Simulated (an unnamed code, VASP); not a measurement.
# What PBE and r²SCAN cost for BaCdCl4

The system is a crystal of composition BaCdCl4. A run at the r²SCAN level (6 atoms, 4×4×6 k mesh) took 20 s in the unnamed code, on 1 thread of an Arm Neoverse V2.

Cell: 6 atoms, space group Cmmm, edges of 6.722, 6.722 and 4.363 Å, angles of 90°, 90° and 90.8°, 32.86 Å³ per atom. Single points with forces and stress, run with the unnamed code. Settings: a 4×4×6 k mesh; no spin polarisation. Each one ran with 1 thread of an Arm Neoverse V2.

| Method | Basis | Gap (eV) | Pressure (GPa) | Largest force (eV/Å) | Wall time | Notes |
| --- | --- | --- | --- | --- | --- | --- |
| PBE | PAW, 420 eV | 3.15 | 0.0 | 0.003 | 89 s | also bands on a path, DOS, Bader charges, populations and fields on a grid |
| r²SCAN | PAW, 500 eV | 3.74 | −0.8 | 0.129 | 20 s |  |

No cost ratio is given, since the runs differ in settings.

Starting cell: 6 atoms, space group Cmmm, edges of 6.614, 6.614 and 4.263 Å, angles of 90°, 90° and 90.6°, 31.07 Å³ per atom. Relaxation of cell and atoms, run with VASP 6.6.1. Settings: plane waves to 550 eV with PAW (Ba_sv, Cd, Cl); a 4×4×6 k mesh; no spin polarisation; r²SCAN+rVV10. Result: relaxed volume 31.88 Å³/atom, gap 3.81 eV.

The r²SCAN run was launched with `dft run input.yaml --threads 1 --pin off --max-ram 2560MiB --backend cpu --events-out ev --progress --plain --runs-dir out`.

Times are wall-clock times, each measured once on a shared host, where other jobs can slow it. The unnamed code was a development build of December 2026, and later builds may differ in speed. Gaps are read on the k mesh, which can miss the band edges. Results belong to these settings; their convergence is not shown here.
